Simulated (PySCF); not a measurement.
# The cost of calculations on CH4Si

CH4Si has 6 atoms, and is taken here with a charge of −1 and with spin multiplicity 2. A run at the CCSD(T)/ma-def2-TZVP level (100 basis functions) took 2.0 min in PySCF, on 1 thread of an Arm Neoverse V2. Every run below took under five minutes.

Neighbour distances: Si–C 1.82 Å, Si–H 1.49 to 1.50 Å, C–H 1.09 Å. Single points, run with PySCF 2.14.0 (with in-house routines). Settings: ma-def2-TZVP (100 functions); unrestricted. Each run used 1 thread of an Arm Neoverse V2.

| Method | Energy (hartree) | Correlation energy (hartree) | Wall time | Notes |
| --- | --- | --- | --- | --- |
| HF | −329.02162 | – | 0.80 s | density fitting |
| PBE0-D3(BJ) | −329.72961 | – | 2.6 s | density fitting |
| MP2 | −329.29884 | −0.27719 | 2.6 s | 6 frozen orbitals |
| CCSD(T) | −329.34890 | −0.32724 | 2.0 min | 6 frozen orbitals |

No ratio to HF is drawn for PBE0-D3(BJ), MP2 or CCSD(T), because of different settings or a very short run. The highest filled level lies above zero in at least one run, where the extra charge is then held only by the finite basis. MP2 gives 85 % of the correlation energy of CCSD(T).

Each time is the wall time of a single run on a host shared with other jobs, which makes it rough. Results belong to these settings; their convergence is not shown here.
